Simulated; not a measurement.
# How long does CCSD(T) take for Al5H6?

Al5H6 has 11 atoms, and is taken here with a charge of +1 and with spin multiplicity 1. A run at the CCSD(T)/def2-TZVPP level (294 basis functions) took 8.4 min, on 4 threads of an AMD EPYC 7B13 (Zen 3), building on an earlier run. Every run below took under ten minutes.

Neighbour distances: Al–Al 2.52 to 2.71 Å, Al–H 1.57 to 1.85 Å. Single points, computed with an electronic-structure code. Settings: no search from other starts. Hardware for each run: 4 threads of an AMD EPYC 7B13 (Zen 3).

| Method | Basis | Energy (hartree) | Correlation energy (hartree) | HOMO–LUMO gap (eV) | Wall time | Notes |
| --- | --- | --- | --- | --- | --- | --- |
| PBE-D4 | def2-TZVP (221 functions) | −1214.82149 | – | 2.21 | 3.0 s | started from an earlier run; also forces |
| B97M-V | def2-TZVP (221 functions) | −1215.22710 | – | 2.43 | 9.0 s | started from an earlier run |
| r²SCAN-D4 | def2-TZVP (221 functions) | −1215.35941 | – | 2.50 | 5.0 s | started from an earlier run |
| HF | STO-3G (51 functions) | −1198.25652 | – | 8.70 | 0.35 s |  |
| LC-ωPBE | def2-TZVP (221 functions) | −1215.05341 | – | 7.61 | 3.7 s | started from an earlier run |
| PBE0-D4 | def2-TZVP (221 functions) | −1214.93316 | – | 3.62 | 3.8 s | started from an earlier run |
| r²SCAN0-D4 | def2-TZVP (221 functions) | −1215.33372 | – | 3.78 | 7.0 s | started from an earlier run |
| MP2 | def2-TZVP (221 functions) | −1213.18563 | −0.36186 | – | 4.3 s | 25 frozen orbitals; started from an earlier run |
| CCSD(T) | def2-TZVPP (294 functions) | −1213.29932 | −0.47420 | – | 8.4 min | 25 frozen orbitals; started from an earlier run |

No ratio to PBE-D4/def2-TZVP is drawn for the higher levels, since the runs differ in settings.

The CCSD(T)/def2-TZVPP run was launched with `dft run in.yaml --threads 4 --pin off --events-out ev --progress --plain --max-ram 4787MiB`.

Times are wall-clock times, each measured once on a shared host, where other jobs can slow it. The times of the program are those of a development build of December 2026. The results hold for the settings shown, and need not be converged.
